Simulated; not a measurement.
# The cost of calculations on GaAlSi2H3Cl

GaAlSi2H3Cl has 8 atoms, and is taken here as neutral and with spin multiplicity 1. A run at the CCSD(T)/def2-SVP level (119 basis functions) took 18 s, on 2 threads of an Intel Xeon Platinum 8259CL (Cascade Lake). Every run below took under a minute.

Neighbour distances include: Ga–Si 2.28 Å, Ga–Al 2.74 Å, Si–Cl 2.12 Å, Si–Si 2.41 Å. Single points, run with an electronic-structure code. Hardware for each run: 2 threads of an Intel Xeon Platinum 8259CL (Cascade Lake).

| Method | Basis | Energy (hartree) | Correlation energy (hartree) | Wall time | Notes |
| --- | --- | --- | --- | --- | --- |
| MP2 | def2-TZVPP (258 functions) | −3205.02040 | −0.72731 | 21 s | 29 frozen orbitals |
| CCSD(T) | def2-SVP (119 functions) | −3204.25999 | −0.66195 | 18 s | 29 frozen orbitals |

No ratio is drawn from the two times, since the runs differ in settings.

The CCSD(T)/def2-SVP run was launched with `dft run input.yaml --threads 2 --pin off --max-ram 4350MiB --events-out events.jsonl --progress --plain --runs-dir runs`.

Each time is the wall time of a single run on a shared host, where other jobs can slow it. The times of the program are those of a development build of December 2026. Unless noted, its times include a search for a lower state from other starts. The results hold for the settings shown, and need not be converged.
